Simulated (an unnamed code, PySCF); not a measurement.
What r²SCAN and CCSD(T) cost for BSi2N2H9

BSi2N2H9 (SMILES BN([SiH3])[SiH2]N) has 14 atoms, and is taken here as neutral and with spin multiplicity 1. A run at the CCSD(T)/def2-SVP level (123 basis functions) finished in 13 s in the unnamed code, on 2 threads of an Intel Xeon Platinum 8259CL (Cascade Lake).

Neighbour distances include: Si–N 1.72 to 1.79 Å, B–N 1.41 Å, Si–H 1.49 Å, N–H 1.02 Å. Single points, computed with the unnamed code. Hardware for each run: 2 threads of an Intel Xeon Platinum 8259CL (Cascade Lake).

Method   Basis                       Energy (hartree)  Correlation energy (hartree)  Wall time  Notes
MP2      def2-TZVPP (303 functions)  −717.65726        −0.77992                      11 s       13 frozen orbitals
CCSD(T)  def2-SVP (123 functions)    −717.21594        −0.71193                      13 s       13 frozen orbitals

No ratio is drawn from the two times, since the runs differ in settings.

Another geometry was used too. Neighbour distances include: Si–N 1.72 to 1.76 Å, B–N 1.40 Å, Si–H 1.46 to 1.47 Å, N–H 1.01 Å. NMR calculation with field gradients, computed with PySCF 2.14.0 (with in-house routines). Settings: pcSseg-1 (144 functions); density fitting; PBE0. Result: mean H shielding 27.51 ppm, HOMO–LUMO gap 7.35 eV.

Neighbour distances include: Si–N 1.72 to 1.76 Å, B–N 1.40 Å, Si–H 1.46 to 1.47 Å, N–H 1.01 Å. Single point, run with the unnamed code. Settings: def2-SVP (123 functions); no search from other starts. r²SCAN-D4 took 2.3 s on 2 threads of an Intel Xeon Platinum 8259CL (Cascade Lake). Result: energy −718.40814 hartree, HOMO–LUMO gap 5.61 eV.

The CCSD(T)/def2-SVP run was launched with:
    dft run input.yaml --threads 2 --pin off --max-ram 5220MiB --events-out events.jsonl --progress --plain --runs-dir runs

Each time is the wall time of a single run on a shared host, where other jobs can slow it. The unnamed code was a development build of December 2026, and later builds may differ in speed. Unless noted, its times include a search for a lower state from other starts. Results belong to these settings; their convergence is not shown here.
